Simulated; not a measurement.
# Timings for C3H11BO: BLYP and B3LYP

C3H11BO has 16 atoms, and is taken here as neutral and with spin multiplicity 1. A geometry optimisation at the B3LYP/cc-pVDZ level (125 basis functions) finished in 74 s, on 4 threads of an Arm Neoverse V2. Every run below took under five minutes.

Neighbour distances at the start: B–O 1.39 Å, B–C 1.58 to 1.59 Å, O–H 0.97 Å, C–H 1.10 to 1.11 Å. No bond of normal length joins C2H7BO and CH4, which come within 2.22 Å. Geometry optimisation, computed with an electronic-structure code. Settings: cc-pVDZ (125 functions). B3LYP took 74 s on 4 threads of an Arm Neoverse V2. Result: energy −221.10078 hartree, dipole 1.50 D.

Neighbour distances at the start: B–O 1.44 Å, B–C 1.58 to 1.59 Å, O–H 0.98 Å, C–H 1.09 to 1.12 Å. No bond of normal length joins C2H7BO and CH4, which come within 2.27 Å. Geometry optimisation, run with an electronic-structure code. Settings: def2-SVP (125 functions). BLYP took 63 s on 4 threads of an Arm Neoverse N1. Result: energy −220.79606 hartree, dipole 1.36 D.

The B3LYP/cc-pVDZ run was launched with `dft run input.yaml --threads 4 --pin off --max-ram 5120MiB --backend cpu --events-out ev --progress --plain --runs-dir out`.

Times are wall-clock times, each measured once on a host shared with other jobs, which makes it rough. The times of the program are those of a development build of December 2026. Unless noted, its times include a search for a lower state from other starts. The results hold for the settings shown, and need not be converged.
